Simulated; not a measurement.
# BSiCl: results and run times by method

BSiCl has 3 atoms, and is taken here as neutral and with spin multiplicity 1. A run at the CCSDT(Q)/cc-pVTZ level (98 basis functions) finished in 7.5 s, on one NVIDIA H100 GPU and 2 threads of an AMD EPYC 7R13 (Zen 3).

Neighbour distances: B–Cl 1.69 Å, B–Si 1.90 Å. Single points, computed with an electronic-structure code.

| Method | Basis | Energy (hartree) | Correlation energy (hartree) | Dipole (D) | Wall time | Hardware | Notes |
| --- | --- | --- | --- | --- | --- | --- | --- |
| PBE | cc-pVTZ (98 functions) | −774.12340 | – | – | 16 s | 1 thread, AMD EPYC 7R13 (Zen 3) | unrestricted |
| revPBE | cc-pVTZ (98 functions) | −774.35123 | – | – | 17 s | 1 thread, AMD EPYC 7R13 (Zen 3) | unrestricted |
| r²SCAN | cc-pVTZ (98 functions) | −774.42603 | – | 1.25 | 40 s | 1 thread, AMD EPYC 7R13 (Zen 3) | unrestricted; also forces |
| HF | cc-pVTZ (98 functions) | −773.08629 | – | – | 9.0 s | 1 thread, AMD EPYC 7R13 (Zen 3) | unrestricted |
| B3LYP | cc-pVTZ (98 functions) | −774.53229 | – | – | 11 s | 1 thread, AMD EPYC 7R13 (Zen 3) | unrestricted |
| PBE0 | cc-pVTZ (98 functions) | −774.18805 | – | 1.13 | 17 s | 1 thread, AMD EPYC 7R13 (Zen 3) | unrestricted; also forces |
| ωB97M-V | cc-pVTZ (98 functions) | −774.44110 | – | 0.98 | 31 s | 1 thread, AMD EPYC 7R13 (Zen 3) | unrestricted; also forces |
| B2PLYP | cc-pVTZ (98 functions) | −774.22001 | – | – | 15 s | 1 thread, AMD EPYC 7R13 (Zen 3) | 11 frozen orbitals; unrestricted |
| MP2 | cc-pVDZ (50 functions) | −773.29933 | −0.27652 | – | 4.6 s | 1 thread, Intel Xeon at 2.5 GHz | 11 frozen orbitals |
| RPA@PBE | cc-pVTZ (98 functions) | −773.67376 | −0.61687 | – | 18 s | 1 thread, AMD EPYC 7R13 (Zen 3) | 11 frozen orbitals; unrestricted |
| CCSD(T) | cc-pVTZ (98 functions) | −773.47113 | −0.41926 | – | 15 s | 1 thread, AMD EPYC 7R13 (Zen 3) | 11 frozen orbitals; also forces |
| CCSD(T) | def2-QZVPP (197 functions) | −773.51197 | −0.44997 | – | 27 s | 1 thread, Arm Neoverse V2 | 11 frozen orbitals |
| CCSDT(Q) | cc-pVTZ (98 functions) | −773.47777 | −0.42590 | – | 7.5 s | 1 × NVIDIA H100 + 2 threads, AMD EPYC 7R13 (Zen 3) | 11 frozen orbitals |

No ratio to PBE/cc-pVTZ is drawn for the higher levels, because of different hardware or settings or searches for a lower state. ⟨S²⟩ of the unrestricted determinant reaches 1.02, against 0.00 for a pure spin state. CCSDT(Q)/cc-pVTZ lies 6.64 millihartree below CCSD(T)/cc-pVTZ. A busy host probably lengthened several of these runs.

The CCSDT(Q)/cc-pVTZ run was launched with `dft run in.yaml --threads 2 --pin off --events-out ev --progress --plain --max-ram 16896MiB --backend cuda --devices 0, --max-vram 18GiB`.

Times are wall-clock times, each measured once on a host shared with other jobs, which makes it rough. Other jobs may have used the GPU too. The program was a development build of December 2026, and later builds may differ in speed. Unless noted, its times include a search for a lower state from other starts. Results belong to these settings; their convergence is not shown here.
